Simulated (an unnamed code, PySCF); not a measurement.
C2H8NPSi2: results and run times by method

C2H8NPSi2 (SMILES C#C[SiH](N)[SiH2]P) has 14 atoms, and is taken here as neutral and with spin multiplicity 1.

Neighbour distances include: Si–P 2.24 Å, Si–Si 2.33 Å, Si–N 1.72 Å, Si–C 1.86 Å. Single points, computed with the unnamed code. Each one ran with 4 threads of an Arm Neoverse V2.

Method     Basis                     Energy (hartree)  Wall time  Notes
r²SCAN-D4  def2-SVP (136 functions)  −1055.52713       1.5 s      no search from other starts
HF         STO-3G (50 functions)     −1041.28879       0.16 s

No cost ratio is given, since the runs differ in settings.

Another geometry was used too. Neighbour distances include: Si–P 2.24 Å, Si–Si 2.32 Å, Si–N 1.72 Å, Si–C 1.86 Å. TDDFT calculation with polarisability and fields on a grid, run with PySCF 2.14.0 (with in-house routines). Settings: def2-SVPD (196 functions); density fitting; PBE0 (6 singlets and 2 triplets). Result: lowest singlet excitation 5.54 eV, HOMO–LUMO gap 6.56 eV.

The r²SCAN-D4/def2-SVP run was launched with:
    dft run input.yaml --threads 4 --pin off --max-ram 7830MiB --events-out events.jsonl --progress --plain --runs-dir runs

Each time is the wall time of a single run on a host shared with other jobs, which makes it rough. The unnamed code was a development build of December 2026, and later builds may differ in speed. Unless noted, its times include a search for a lower state from other starts. The results hold for the settings shown, and need not be converged.
